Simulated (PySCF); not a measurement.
# Timings for C4H9NOSSi: OPBE and B97-2

C4H9NOSSi has 17 atoms, and is taken here as neutral and with spin multiplicity 1. An NMR calculation at the B97-2/pcSseg-1 level (195 basis functions) finished in 28 s in PySCF, on 1 thread of an AMD EPYC 7B13 (Zen 3).

Neighbour distances include: S–O 1.55 Å, C–S 1.81 to 1.85 Å, Si–O 2.07 Å, Si–C 1.98 Å. NMR calculation, run with PySCF 2.14.0 (with in-house routines). Settings: pcSseg-1 (195 functions); density fitting; continuum solvent, acetone. B97-2 took 28 s on 1 thread of an AMD EPYC 7B13 (Zen 3). Result: mean C shielding 123.0 ppm, mean H shielding 28.40 ppm, HOMO–LUMO gap 6.72 eV.

The geometry is the same as above. Single point, computed with PySCF 2.14.0 (with in-house routines). Settings: cc-pVDZ (165 functions); density fitting; continuum solvent, acetone. OPBE took 12 s on 1 thread of an AMD EPYC 7B13 (Zen 3). Result: energy −975.25075 hartree, HOMO–LUMO gap 4.76 eV, dipole 2.07 D.

Times are wall-clock times, each measured once on a host shared with other jobs, which makes it rough. Results belong to these settings; their convergence is not shown here.
